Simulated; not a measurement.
# CaSiH3F: results and run times by method

CaSiH3F (SMILES [F][CaH-][SiH2+]) has 6 atoms, and is taken here as neutral and with spin multiplicity 1. A run at the r²SCAN-D4/def2-SVP level (71 basis functions) took 1.3 s, on 2 threads of an Arm Neoverse V1. Every run below took under ten seconds.

Neighbour distances: Ca–Si 2.70 Å, Ca–F 1.94 Å, Ca–H 1.72 Å, Si–H 1.48 Å. Single points, computed with an electronic-structure code. Hardware for each run: 2 threads of an Arm Neoverse V1.
- r²SCAN-D4 (def2-SVP, 71 functions; no search from other starts): 1.3 s; energy −1068.33995 hartree
- HF (STO-3G, 30 functions): 0.12 s; energy −1055.16497 hartree

No cost ratio is given, since the runs differ in settings.

The r²SCAN-D4/def2-SVP run was launched with `dft run input.yaml --threads 2 --pin off --max-ram 4350MiB --events-out events.jsonl --progress --plain --runs-dir runs`.

Each time is the wall time of a single run on a shared host, where other jobs can slow it. The times of the program are those of a development build of December 2026. Unless noted, its times include a search for a lower state from other starts. The results hold for the settings shown, and need not be converged.
